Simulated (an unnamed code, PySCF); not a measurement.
What r²SCAN cost for C5H7FO2

C5H7FO2 (SMILES COC(C)=CC(=O)F) has 15 atoms, and is taken here as neutral and with spin multiplicity 1. A TDDFT calculation at the CAM-B3LYP/def2-SVPD level (225 basis functions) finished in PySCF.

Neighbour distances: C–F 1.37 Å, C–O 1.19 to 1.41 Å, C–C 1.36 to 1.50 Å, C–H 1.08 to 1.09 Å. Single points, run with the unnamed code. Each run used 4 threads of an Arm Neoverse V2.

Method     Basis                     Energy (hartree)  Wall time  Notes
r²SCAN-D4  def2-SVP (147 functions)  −444.45620        1.7 s      no search from other starts
HF         STO-3G (47 functions)     −436.77418        0.16 s

No ratio is drawn from the two times, since the runs differ in settings.

Another geometry was used too. Neighbour distances: C–F 1.36 Å, C–O 1.19 to 1.41 Å, C–C 1.36 to 1.49 Å, C–H 1.09 to 1.10 Å. TDDFT calculation with polarisability, computed with PySCF 2.14.0 (with in-house routines). Settings: def2-SVPD (225 functions); density fitting; continuum solvent, benzene; CAM-B3LYP (6 singlets). Result: lowest singlet excitation 5.32 eV, HOMO–LUMO gap 8.34 eV.

The r²SCAN-D4/def2-SVP run was launched with:
    dft run input.yaml --threads 4 --pin off --max-ram 7830MiB --events-out events.jsonl --progress --plain --runs-dir runs

Each time is the wall time of a single run on a host shared with other jobs, which makes it rough. The times of the unnamed code are those of a development build of December 2026. Unless noted, its times include a search for a lower state from other starts. Results belong to these settings; their convergence is not shown here.
